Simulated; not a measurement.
Timings for C3H6Be: PBE, PBE0 and more

C3H6Be has 10 atoms, and is taken here with a charge of +1 and with spin multiplicity 2. A run at the PBE0-D4/def2-TZVP level (148 basis functions) needed 10 s, on 4 threads of an Intel Xeon at 2.5 GHz, building on an earlier run.

Neighbour distances: C–C 1.34 Å, Be–C 1.68 Å, C–H 1.09 to 1.10 Å. Single points, run with an electronic-structure code. Settings: def2-TZVP (148 functions); unrestricted; no search from other starts; started from an earlier run. Hardware for each run: 4 threads of an Intel Xeon at 2.5 GHz.

Method     Energy (hartree)  Wall time
PBE-D4     −132.13244        7.6 s
r²SCAN-D4  −132.24279        10 s
PBE0-D4    −132.14878        10 s

No ratio to PBE-D4 is drawn for r²SCAN-D4 or PBE0-D4, because of a start from an earlier run.

The PBE0-D4 run was launched with:
    dft run in.yaml --threads 4 --pin off --events-out ev --progress --plain --max-ram 3916MiB

Times are wall-clock times, each measured once on a host shared with other jobs, which makes it rough. The program was a development build of December 2026, and later builds may differ in speed. The results hold for the settings shown, and need not be converged.
